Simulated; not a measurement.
The cost of calculations on C7H12

C7H12 (SMILES CC1=C(C)CCC1) has 19 atoms, and is taken here as neutral and with spin multiplicity 1. A run at the CCSD(T)/def2-TZVPP level (385 basis functions) finished in 37 s, on one NVIDIA H100 GPU and 2 threads of an AMD EPYC 7R13 (Zen 3). Every run below took under a minute.

Neighbour distances: C–C 1.34 to 1.53 Å, C–H 1.09 to 1.10 Å. Single points, run with an electronic-structure code. Each run used one NVIDIA H100 GPU and 2 threads of an AMD EPYC 7R13 (Zen 3).

Method     Basis                       Energy (hartree)  Correlation energy (hartree)  HOMO–LUMO gap (eV)  Dipole (D)  Wall time  Notes
LDA        def2-TZVPP (385 functions)  −271.47863        –                             5.05                –           40 s
BLYP-D4    def2-TZVPP (385 functions)  −273.93757        –                             5.11                –           14 s
B97M-V     def2-TZVPP (385 functions)  −274.07764        –                             5.62                –           27 s
r²SCAN-D4  def2-TZVPP (385 functions)  −273.89494        –                             5.53                0.15        24 s       also forces
HSE06-D4   def2-TZVPP (385 functions)  −273.72201        –                             6.42                –           16 s
PBE0-D4    def2-TZVPP (385 functions)  −273.74019        –                             7.20                –           22 s
ωB97X-V    def2-TZVPP (385 functions)  −273.99065        –                             11.52               –           12 s
PBE-QIDH   def2-TZVPP (385 functions)  −273.68931        –                             –                   –           11 s       7 frozen orbitals
MP2        def2-QZVPP (759 functions)  −273.42365        −1.25692                      –                   –           14 s       7 frozen orbitals
RPA@PBE    def2-TZVPP (385 functions)  −274.05291        −1.96231                      –                   –           21 s       7 frozen orbitals
CCSD(T)    def2-TZVPP (385 functions)  −273.45342        −1.29890                      –                   –           37 s       7 frozen orbitals

No ratio to LDA/def2-TZVPP is drawn for the higher levels, because of different settings or a GPU on a shared host.

The CCSD(T)/def2-TZVPP run was launched with:
    dft run in.yaml --threads 2 --pin off --events-out ev --progress --plain --max-ram 32768MiB --backend cuda --devices 0, --max-vram 18GiB

Each time is the wall time of a single run on a shared host, where other jobs can slow it. Other jobs may have used the GPU too. The times of the program are those of a development build of December 2026. Unless noted, its times include a search for a lower state from other starts. The results hold for the settings shown, and need not be converged.
